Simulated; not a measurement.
# How long does r²SCAN take for CH6BGeLi?

CH6BGeLi has 10 atoms, and is taken here as neutral and with spin multiplicity 1. A run at the r²SCAN-D4/def2-SVP level (99 basis functions) took 2.5 s, on 2 threads of an Arm Neoverse V1. Every run below took under ten seconds.

Neighbour distances include: Ge–C 2.04 Å, B–Ge 2.05 Å, Li–C 2.28 Å, Li–B 2.28 Å. Single points, run with an electronic-structure code. Each one ran with 2 threads of an Arm Neoverse V1.

| Method | Basis | Energy (hartree) | Wall time | Notes |
| --- | --- | --- | --- | --- |
| r²SCAN-D4 | def2-SVP (99 functions) | −2150.58020 | 2.5 s | no search from other starts |
| HF | STO-3G (39 functions) | −2124.23371 | 0.22 s |  |

No cost ratio is given, since the runs differ in settings.

The r²SCAN-D4/def2-SVP run was launched with `dft run input.yaml --threads 2 --pin off --max-ram 4350MiB --events-out events.jsonl --progress --plain --runs-dir runs`.

Each time is the wall time of a single run on a host shared with other jobs, which makes it rough. The program was a development build of December 2026, and later builds may differ in speed. Unless noted, its times include a search for a lower state from other starts. Results belong to these settings; their convergence is not shown here.
